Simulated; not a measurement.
# The cost of calculations on C3H4Al

C3H4Al (SMILES [C]1[CH]2[AlH2-][CH]12) has 8 atoms, and is taken here with a charge of −1 and with spin multiplicity 1. A run at the r²SCAN-D4/def2-SVPD level (116 basis functions) took 3.3 s, on 2 threads of an Intel Xeon at 2.5 GHz (Skylake/Cascade Lake).

Neighbour distances: Al–C 1.98 Å, C–C 1.43 to 1.71 Å, Al–H 1.59 to 1.62 Å, C–H 1.10 to 1.11 Å. Single points, run with an electronic-structure code. Each run used 2 threads of an Intel Xeon at 2.5 GHz (Skylake/Cascade Lake).

| Method | Basis | Energy (hartree) | HOMO–LUMO gap (eV) | Wall time | Notes |
| --- | --- | --- | --- | --- | --- |
| r²SCAN-D4 | def2-SVPD (116 functions) | −358.78422 | 3.25 | 3.3 s | no search from other starts |
| HF | STO-3G (28 functions) | −353.22885 | – | 0.24 s |  |

No ratio is drawn from the two times, since the runs differ in settings. The highest filled level lies above zero in at least one run, where the extra charge is then held only by the finite basis.

The r²SCAN-D4/def2-SVPD run was launched with `dft run input.yaml --threads 2 --pin off --max-ram 4350MiB --events-out events.jsonl --progress --plain --runs-dir runs`.

Each time is the wall time of a single run on a shared host, where other jobs can slow it. The times of the program are those of a development build of December 2026. Unless noted, its times include a search for a lower state from other starts. The results hold for the settings shown, and need not be converged.
